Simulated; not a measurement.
# Sc2In: results and run times by method

The system is a crystal of composition Sc2In. A run at the r²SCAN level (6 atoms, 12×12×6 k mesh) finished in 1.8 min, on 1 thread of an Intel Xeon 6975P-C (Granite Rapids). Every run below took under five minutes.

Cell: 6 atoms, space group P6_3/mmc, edges of 5.059, 5.059 and 6.294 Å, angles of 90°, 90° and 120°, 23.25 Å³ per atom. Single points with forces, stress, bands on a path, DOS, Bader charges, populations and fields on a grid, computed with an electronic-structure code. Settings: a 12×12×6 k mesh; no spin polarisation. Hardware for each run: 1 thread of an Intel Xeon 6975P-C (Granite Rapids).

| Method | Basis | Gap (eV) | Pressure (GPa) | Wall time |
| --- | --- | --- | --- | --- |
| PBE | PAW, 420 eV | none | 0.0 | 96 s |
| r²SCAN | PAW, 500 eV | none | −0.7 | 1.8 min |

No ratio is drawn from the two times, since the runs differ in settings.

Starting cell: 6 atoms, space group P6_3/mmc, edges of 5.100, 5.100 and 6.412 Å, angles of 90°, 90° and 120°, 24.08 Å³ per atom. Relaxation of cell and atoms, computed with an electronic-structure code. Settings: plane waves to 500 eV with PAW; a 12×12×6 k mesh; no spin polarisation. r²SCAN took 3.6 min on 1 thread of an Arm Neoverse V2. Result: relaxed volume 23.03 Å³/atom, no gap.

The r²SCAN (single point) run was launched with `dft run input.yaml --threads 1 --pin off --max-ram 2560MiB --backend cpu --events-out ev --progress --plain --runs-dir out`.

Times are wall-clock times, each measured once on a shared host, where other jobs can slow it. The times of the program are those of a development build of December 2026. The results hold for the settings shown, and need not be converged.
